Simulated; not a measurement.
# The cost of calculations on Si2H4F4

Si2H4F4 has 10 atoms, and is taken here as neutral and with spin multiplicity 1. A geometry optimisation at the B3LYP-D4/def2-SVP level (112 basis functions) took 44 s, on 2 threads of an Intel Xeon Platinum 8375C (Ice Lake). Every run below took under a minute.

Neighbour distances at the start: Si–Si 2.25 Å, Si–F 1.61 Å, Si–H 1.49 to 1.50 Å, F–H 0.91 Å. No bond of normal length joins Si2H3F3 and HF, which come within 2.00 Å. Geometry optimisation, computed with an electronic-structure code. Settings: def2-SVP (112 functions). B3LYP-D4 took 44 s on 2 threads of an Intel Xeon Platinum 8375C (Ice Lake). Result: energy −980.49458 hartree, dipole 1.35 D.

Neighbour distances at the start: Si–Si 2.25 Å, Si–F 1.62 to 1.64 Å, Si–H 1.50 Å, F–H 0.93 Å. No bond of normal length joins Si2H3F3 and HF, which come within 2.10 Å. Geometry optimisation, run with an electronic-structure code. Settings: def2-SVP (112 functions). PBE-D4 took 10 s on 4 threads of an Arm Neoverse V1. Result: energy −979.76469 hartree, dipole 1.31 D.

The B3LYP-D4 run was launched with `dft run input.yaml --threads 2 --pin off --max-ram 3072MiB --backend cpu --events-out ev --progress --plain --runs-dir out`.

Each time is the wall time of a single run on a host shared with other jobs, which makes it rough. The times of the program are those of a development build of December 2026. Unless noted, its times include a search for a lower state from other starts. The results hold for the settings shown, and need not be converged.
